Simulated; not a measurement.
# How long does RPA@PBE take for W2N2?

W2N2 has 4 atoms, and is taken here as neutral and with spin multiplicity 3, which need not be its ground state. A run at the RPA@PBE/def2-TZVP level (142 basis functions) took 29 s, on 2 threads of an Arm Neoverse V1, building on an earlier run. Every run below took under five minutes.

Neighbour distances: W–W 2.16 Å, W–N 1.99 Å, N–N 1.13 Å. Single points, run with an electronic-structure code. Settings: def2-TZVP (142 functions); unrestricted; no search from other starts; core potential; started from an earlier run. Each run used 2 threads of an Arm Neoverse V1.

| Method | Energy (hartree) | Correlation energy (hartree) | Wall time | Notes |
| --- | --- | --- | --- | --- |
| PBE-D4 | −243.57459 | – | 18 s |  |
| revPBE-D4 | −243.73773 | – | 21 s |  |
| r²SCAN-D4 | −243.59822 | – | 29 s |  |
| CAM-B3LYP-D4 | −243.39026 | – | 18 s |  |
| PBE0-D4 | −243.43038 | – | 15 s |  |
| ωB97X-V | −243.40213 | – | 63 s |  |
| B2PLYP | −243.21204 | – | 14 s | 2 frozen orbitals |
| RPA@PBE | −243.06449 | −1.66156 | 29 s | 2 frozen orbitals |

No ratio to PBE-D4 is drawn for the higher levels, because of a start from an earlier run. ⟨S²⟩ of the unrestricted determinant reaches 3.44, against 2.00 for a pure spin state.

The RPA@PBE run was launched with `dft run in.yaml --threads 2 --pin off --events-out ev --progress --plain --max-ram 4352MiB`.

Times are wall-clock times, each measured once on a host shared with other jobs, which makes it rough. The times of the program are those of a development build of December 2026. The results hold for the settings shown, and need not be converged.
